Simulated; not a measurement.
# What PBE and CCSD(T) cost for BePH

BePH has 3 atoms, and is taken here with a charge of +1 and with spin multiplicity 2. A run at the CCSD(T)/def2-QZVPP level (136 basis functions) took 45 s, on 4 threads of an Arm Neoverse V2. Every run below took under five minutes.

Neighbour distances: Be–P 2.04 Å, Be–H 1.34 Å. Single points, computed with an electronic-structure code.

| Method | Basis | Energy (hartree) | Correlation energy (hartree) | Wall time | Hardware | Notes |
| --- | --- | --- | --- | --- | --- | --- |
| BLYP | def2-QZVPP (136 functions) | −356.28454 | – | 20 s | 1 thread, Arm Neoverse V2 | unrestricted |
| PBE | def2-QZVPP (136 functions) | −356.08399 | – | 18 s | 1 thread, Arm Neoverse V2 | unrestricted |
| B97M-V | def2-QZVPP (136 functions) | −356.20799 | – | 62 s | 1 thread, Arm Neoverse V2 | unrestricted |
| r²SCAN | def2-QZVPP (136 functions) | −356.23838 | – | 50 s | 1 thread, Arm Neoverse V2 | unrestricted |
| HF | def2-QZVPP (136 functions) | −355.61320 | – | 8.0 s | 1 thread, Arm Neoverse V2 | unrestricted |
| B3LYP | def2-QZVPP (136 functions) | −356.30977 | – | 16 s | 1 thread, Arm Neoverse V2 | unrestricted |
| PBE0 | def2-QZVPP (136 functions) | −356.11870 | – | 14 s | 1 thread, Arm Neoverse V2 | unrestricted |
| ωB97M-V | def2-QZVPP (136 functions) | −356.24603 | – | 38 s | 1 thread, Arm Neoverse V2 | unrestricted |
| B2PLYP | def2-QZVPP (136 functions) | −356.14069 | – | 10 s | 1 thread, Arm Neoverse V2 | 6 frozen orbitals; unrestricted |
| RPA@PBE | 6-31G (24 functions) | −355.65655 | −0.13427 | 6.5 s | 1 thread, Arm Neoverse V1 | 6 frozen orbitals; unrestricted |
| CCSD(T) | def2-QZVPP (136 functions) | −355.76765 | −0.15445 | 45 s | 4 threads, Arm Neoverse V2 | 6 frozen orbitals; unrestricted |
| CCSDT(Q) | 6-31G (24 functions) | −355.60280 | −0.06361 | 1.9 s | 1 thread, Arm Neoverse V1 | 6 frozen orbitals; restricted open-shell; no search from other starts |
| CCSDTQ | 6-31G (24 functions) | −355.60281 | −0.06363 | 17 s | 1 thread, Arm Neoverse V1 | 6 frozen orbitals; restricted open-shell |
| full CI | 6-31G (24 functions) | −355.60281 | – | 8.0 s | 1 thread, Arm Neoverse V1 | 6 frozen orbitals; restricted open-shell |

No ratio to PBE/def2-QZVPP is drawn for the higher levels, because of different hardware or settings or searches for a lower state. ⟨S²⟩ of the unrestricted determinant reaches 1.51, against 0.75 for a pure spin state. The T1 diagnostic reaches 0.071, so coupled cluster is less dependable here than usual.

The CCSD(T)/def2-QZVPP run was launched with `dft run in.yaml --threads 4 --pin off --events-out ev --progress --plain --max-ram 9574MiB`.

Times are wall-clock times, each measured once on a host shared with other jobs, which makes it rough. The program was a development build of December 2026, and later builds may differ in speed. Unless noted, its times include a search for a lower state from other starts. The results hold for the settings shown, and need not be converged.
